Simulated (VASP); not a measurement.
# SnGe15: results and run times by method

The system is a crystal of composition SnGe15. A run at the HSE06 level (16 atoms, 2×2×2 k mesh) needed 77 min in VASP, with 4 MPI ranks on an Intel Xeon Platinum 8488C (Sapphire Rapids).

Cell: 16 atoms, space group F-43m, edges of 8.108 Å, angles of 60°, 23.56 Å³ per atom. Single points with forces, stress and bands on a path, computed with VASP 6.6.1. Settings: plane waves to 520 eV with PAW (Ge_d, Sn_d).

| Method | k mesh | Gap (eV) | Pressure (GPa) | Largest force (eV/Å) | Wall time | Hardware | Notes |
| --- | --- | --- | --- | --- | --- | --- | --- |
| PBEsol+SOC | 4×4×4 | – | −0.1 | 0.008 | 47 min | 4 MPI ranks, AMD EPYC 7R13 (Zen 3) | noncollinear spin; also populations |
| r²SCAN | 6×6×6 | none | 0.2 | 0.024 | 88 min | 4 MPI ranks, AMD EPYC 7R13 (Zen 3) | no spin polarisation |
| HSE06 | 2×2×2 | 0.42 | 0.4 | 0.049 | 77 min | 4 MPI ranks, Intel Xeon Platinum 8488C (Sapphire Rapids) | PRECFOCK = Fast; no spin polarisation |

No ratio to PBEsol+SOC is drawn for r²SCAN or HSE06, since the runs differ in hardware or settings. The time of HSE06 includes a first step with PBE, which took 74 s.

Each step of the HSE06 run was launched with `mpirun -np 4 vasp_std > vasp.out`.

Times are wall-clock times, each measured once on a host shared with other jobs, which makes it rough. Gaps are read on the k mesh, which can miss the band edges. Results belong to these settings; their convergence is not shown here.
